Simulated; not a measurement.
What PBE and r²SCAN cost for ZnF2

The system is a crystal of composition ZnF2. A run at the r²SCAN level (6 atoms, 6×6×6 k mesh) needed 24 s, on 1 thread of an Arm Neoverse V2, building on an earlier run. Every run below took under five minutes.

Cell: 6 atoms, space group Cmc2_1, edges of 3.773, 3.773 and 5.016 Å, angles of 90°, 90° and 92.8°, 11.89 Å³ per atom. Single points, computed with an electronic-structure code. Settings: a 6×6×6 k mesh; no spin polarisation. Each run used 1 thread of an Arm Neoverse V2.

Method  Basis        Gap (eV)  Pressure (GPa)  Largest force (eV/Å)  Wall time  Notes
LDA     PAW, 420 eV  2.90      −10.8           0.153                 93 s       also forces, stress, bands on a path, DOS, Bader charges, populations and fields on a grid
PBE     PAW, 420 eV  3.11      –               –                     23 s       started from an earlier run; also bands on a path
r²SCAN  PAW, 500 eV  3.78      –               –                     24 s       started from an earlier run; also analysis of states

No ratio to PBE is drawn for r²SCAN, since the runs differ in settings.

The r²SCAN run was launched with:
    dft run input.yaml --threads 1 --pin off --max-ram 2560MiB --backend cpu --events-out ev --progress --plain --runs-dir out

Times are wall-clock times, each measured once on a host shared with other jobs, which makes it rough. The times of the program are those of a development build of December 2026. Gaps are read on the k mesh, which can miss the band edges. Results belong to these settings; their convergence is not shown here.
